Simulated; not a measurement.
C2H5FInN: results and run times by method

C2H5FInN has 10 atoms, and is taken here as neutral and with spin multiplicity 1. A run at the CCSD(T)/def2-TZVPP level (244 basis functions) took 4.1 min, on 4 threads of an Arm Neoverse V1.

Neighbour distances include: C–F 1.33 Å, C–N 1.25 Å, C–C 1.48 Å, In–H 1.88 Å. No bond of normal length joins C2H4FN and InH, which come within 2.75 Å. Single points, computed with an electronic-structure code. Settings: core potential. Hardware for each run: 4 threads of an Arm Neoverse V1.

Method        Basis                       Energy (hartree)  Correlation energy (hartree)  HOMO–LUMO gap (eV)  Dipole (D)  Wall time  Notes
LDA           def2-TZVPP (244 functions)  −421.89460        –                             2.14                –           1.4 s
revPBE-D4     def2-TZVPP (244 functions)  −424.03714        –                             2.29                –           2.3 s
B97M-V        def2-TZVPP (244 functions)  −423.99503        –                             2.42                –           10 s
r²SCAN-D4     def2-TZVPP (244 functions)  −423.98320        –                             2.65                3.94        5.5 s      also forces
CAM-B3LYP-D4  def2-TZVPP (244 functions)  −423.92635        –                             5.88                –           3.6 s
HSE06-D4      def2-TZVPP (244 functions)  −423.76787        –                             3.12                –           3.4 s
PBE0-D4       def2-TZVPP (244 functions)  −423.78108        –                             3.86                –           3.1 s
PBE-QIDH      def2-TZVPP (244 functions)  −423.53127        –                             –                   –           7.0 s      8 frozen orbitals
MP2           def2-QZVPP (460 functions)  −423.15009        −1.31313                      –                   –           26 s       8 frozen orbitals
RPA@PBE       def2-TZVPP (244 functions)  −423.40252        −1.64294                      –                   –           6.5 s      8 frozen orbitals
CCSD(T)       def2-TZVPP (244 functions)  −422.95193        −1.12636                      –                   –           4.1 min    8 frozen orbitals

With matching settings and hardware, PBE-QIDH/def2-TZVPP took about 4.8 times as long as LDA/def2-TZVPP, RPA@PBE/def2-TZVPP about 4.5 times and CCSD(T)/def2-TZVPP about 170 times. No ratio to LDA/def2-TZVPP is drawn for r²SCAN-D4/def2-TZVPP or MP2/def2-QZVPP, since the runs differ in settings.

The CCSD(T)/def2-TZVPP run was launched with:
    dft run in.yaml --threads 4 --pin off --events-out ev --progress --plain --max-ram 10444MiB

Each time is the wall time of a single run on a host shared with other jobs, which makes it rough. The times of the program are those of a development build of December 2026. Unless noted, its times include a search for a lower state from other starts. The results hold for the settings shown, and need not be converged.
